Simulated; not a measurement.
# The cost of calculations on BaTe2

The system is a crystal of composition BaTe2. A relaxation of cell and atoms at the r²SCAN+rVV10 level (3 atoms, 6×6×6 k mesh) needed 20 s, on 2 threads of an AMD EPYC 7R13 (Zen 3).

Starting cell: 3 atoms, space group Fm-3m, edges of 5.582 Å, angles of 60°, 41.00 Å³ per atom. Relaxation of cell and atoms, run with an electronic-structure code. Settings: plane waves to 500 eV with PAW; a 6×6×6 k mesh; no spin polarisation. r²SCAN+rVV10 took 20 s on 2 threads of an AMD EPYC 7R13 (Zen 3). Result: relaxed volume 42.79 Å³/atom, no gap.

Starting cell: 12 atoms, space group P1, edges of 11.171, 11.154 and 5.596 Å, angles of 60.3°, 60.2° and 60.4°, 41.37 Å³ per atom. Relaxation of cell and atoms, run with an electronic-structure code. Further output: fields on a grid. Settings: plane waves to 420 eV with PAW; a 4×4×4 k mesh; no spin polarisation. PBEsol took 3.9 min on one NVIDIA H100 GPU and 2 threads of an AMD EPYC 7R13 (Zen 3). Result: relaxed volume 40.72 Å³/atom, no gap.

The r²SCAN+rVV10 run was launched with `dft run input.yaml --threads 2 --pin off --max-ram 20275MiB --backend cpu --events-out ev --progress --plain --runs-dir out`.

Times are wall-clock times, each measured once on a host shared with other jobs, which makes it rough. Other jobs may have used the GPU too. The program was a development build of December 2026, and later builds may differ in speed. Results belong to these settings; their convergence is not shown here.
